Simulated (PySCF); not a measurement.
Timings for YbNH6: revPBE and CAM-B3LYP

YbNH6 has 8 atoms, and is taken here with a charge of −1 and with spin multiplicity 1. A run at the CAM-B3LYP level (125 basis functions) took 7.3 s in PySCF, on 2 threads of an AMD EPYC 9R45 (Zen 5), building on an earlier run.

Neighbour distances: Yb–N 2.54 Å, Yb–H 2.21 Å, N–H 1.02 Å. Single points with forces, computed with PySCF 2.14.0. Settings: Yb def2-SVP with ECP28, H def2-SVP, N def2-SVP (125 functions); density fitting; started from an earlier run. Hardware for each run: 2 threads of an AMD EPYC 9R45 (Zen 5).

Method     Energy (hartree)  HOMO–LUMO gap (eV)  Wall time
revPBE     −1217.88678       0.25                13 s
CAM-B3LYP  −1217.45584       4.48                7.3 s

No ratio is drawn from the two times, because of a start from an earlier run. The highest filled level lies above zero in at least one run, where the extra charge is then held only by the finite basis.

The CAM-B3LYP run was launched with:
    OMP_NUM_THREADS=2 python run.py

Times are wall-clock times, each measured once on a host shared with other jobs, which makes it rough. The results hold for the settings shown, and need not be converged.
